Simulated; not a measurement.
# Timings for C6H5FOS: HF and r²SCAN

C6H5FOS (SMILES Cc1c(F)occc1=S) has 14 atoms, and is taken here as neutral and with spin multiplicity 1. A run at the r²SCAN-D4/def2-SVP level (155 basis functions) took 2.6 s, on 4 threads of an Arm Neoverse V1. Every run below took under ten seconds.

Neighbour distances include: C–S 1.65 Å, C–F 1.33 Å, C–O 1.34 to 1.35 Å, C–C 1.34 to 1.49 Å. Single points, run with an electronic-structure code. Each one ran with 4 threads of an Arm Neoverse V1.

| Method | Basis | Energy (hartree) | Wall time | Notes |
| --- | --- | --- | --- | --- |
| r²SCAN-D4 | def2-SVP (155 functions) | −804.21669 | 2.6 s | no search from other starts |
| HF | STO-3G (54 functions) | −792.33445 | 0.34 s |  |

No ratio is drawn from the two times, since the runs differ in settings.

The r²SCAN-D4/def2-SVP run was launched with `dft run input.yaml --threads 4 --pin off --max-ram 7830MiB --events-out events.jsonl --progress --plain --runs-dir runs`.

Each time is the wall time of a single run on a shared host, where other jobs can slow it. The program was a development build of December 2026, and later builds may differ in speed. Unless noted, its times include a search for a lower state from other starts. Results belong to these settings; their convergence is not shown here.
